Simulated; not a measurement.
How long does MP2 take for C2H6Cl2O2Ti?

C2H6Cl2O2Ti has 13 atoms, and is taken here with a charge of +1 and with spin multiplicity 2. A run at the MP2/def2-TZVPP level (356 basis functions) needed 60 s, on one NVIDIA H100 GPU and 1 thread of an AMD EPYC 7R13 (Zen 3). Every run below took under ten minutes.

Neighbour distances: Ti–Cl 2.21 Å, Ti–O 1.73 Å, C–O 1.39 Å, C–H 1.10 Å. The geometry need not be a minimum. Single points, run with an electronic-structure code. Settings: unrestricted.

Method   Basis                       Energy (hartree)  Correlation energy (hartree)  Wall time  Hardware                                           Notes
PBE      def2-SVP (153 functions)    −1998.61017       –                             1.9 min    1 thread, AMD EPYC 7R13 (Zen 3)
r²SCAN   def2-SVP (153 functions)    −1999.25847       –                             3.6 min    1 thread, AMD EPYC 7R13 (Zen 3)
B3LYP    def2-SVP (153 functions)    −1999.48716       –                             3.3 min    1 thread, AMD EPYC 7R13 (Zen 3)
PBE0     def2-SVP (153 functions)    −1998.67047       –                             2.4 min    1 thread, AMD EPYC 7R13 (Zen 3)
ωB97M-V  def2-SVP (153 functions)    −1999.21316       –                             4.8 min    1 thread, AMD EPYC 7R13 (Zen 3)
B2PLYP   def2-SVP (153 functions)    −1998.65980       –                             2.5 min    1 thread, AMD EPYC 7R13 (Zen 3)                    23 frozen orbitals
MP2      def2-TZVPP (356 functions)  −1997.65705       −1.32012                      60 s       1 × NVIDIA H100 + 1 thread, AMD EPYC 7R13 (Zen 3)  23 frozen orbitals

No ratio to PBE/def2-SVP is drawn for the higher levels, because of different hardware or settings or searches for a lower state.

The MP2/def2-TZVPP run was launched with:
    dft run in.yaml --threads 1 --pin off --events-out ev --progress --plain --max-ram 16896MiB --backend cuda --devices 0, --max-vram 18GiB

Each time is the wall time of a single run on a host shared with other jobs, which makes it rough. Other jobs may have used the GPU too. The program was a development build of December 2026, and later builds may differ in speed. Unless noted, its times include a search for a lower state from other starts. Results belong to these settings; their convergence is not shown here.
